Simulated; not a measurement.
# What r²SCAN and CCSD(T) cost for SnSiCl2

SnSiCl2 (SMILES Cl[Si]#[Sn][Cl]) has 4 atoms, and is taken here as neutral and with spin multiplicity 3, which need not be its ground state. A run at the CCSD(T)/def2-TZVP level (161 basis functions) finished in 3.4 min, on 2 threads of an Arm Neoverse V1. Every run below took under five minutes.

Neighbour distances: Sn–Cl 2.40 Å, Sn–Si 2.65 Å, Si–Cl 2.10 Å. Single point, run with an electronic-structure code. Settings: def2-TZVP (161 functions); unrestricted; core potential. CCSD(T) (19 frozen orbitals) took 3.4 min on 2 threads of an Arm Neoverse V1. Result: energy −1422.20405 hartree, correlation energy −0.81954 hartree.

Another geometry was used too. Neighbour distances: Sn–Cl 2.38 Å, Sn–Si 2.47 Å, Si–Cl 2.08 Å. Single point, run with an electronic-structure code. Settings: def2-SVP (80 functions); unrestricted; no search from other starts; core potential. r²SCAN-D4 took 2.9 s on 2 threads of an Arm Neoverse V1. Result: energy −1423.84736 hartree.

The CCSD(T)/def2-TZVP run was launched with `dft run input.yaml --threads 2 --pin off --max-ram 4350MiB --events-out events.jsonl --progress --plain --runs-dir runs`.

Times are wall-clock times, each measured once on a shared host, where other jobs can slow it. The program was a development build of December 2026, and later builds may differ in speed. Unless noted, its times include a search for a lower state from other starts. The results hold for the settings shown, and need not be converged.
